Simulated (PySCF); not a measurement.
# The cost of calculations on C10H17AlO2

C10H17AlO2 (SMILES [OH][Al]([OH])[C]12CC3CC(CC(C3)C1)C2) has 30 atoms, and is taken here as neutral and with spin multiplicity 1. An NMR calculation at the PBE0/pcSseg-1 level (313 basis functions) needed 5.1 min in PySCF, on 1 thread of an Intel Xeon at 2.5 GHz. Every run below took under ten minutes.

Neighbour distances include: Al–O 1.65 Å, Al–C 2.05 Å, C–C 1.53 Å, O–H 0.95 Å. NMR calculations, run with PySCF 2.14.0 (with in-house routines). Settings: density fitting. Each run used 1 thread of an Intel Xeon at 2.5 GHz.
- BP86 (6-31G*, 220 functions): 4.6 min; mean C shielding 152.7 ppm, mean H shielding 30.14 ppm, HOMO–LUMO gap 4.51 eV
- PBE0 (pcSseg-1, 313 functions; also field gradients): 5.1 min; mean C shielding 148.2 ppm, mean H shielding 29.73 ppm, HOMO–LUMO gap 6.43 eV

No ratio is drawn from the two times, since the runs differ in settings.

Each time is the wall time of a single run on a host shared with other jobs, which makes it rough. The results hold for the settings shown, and need not be converged.
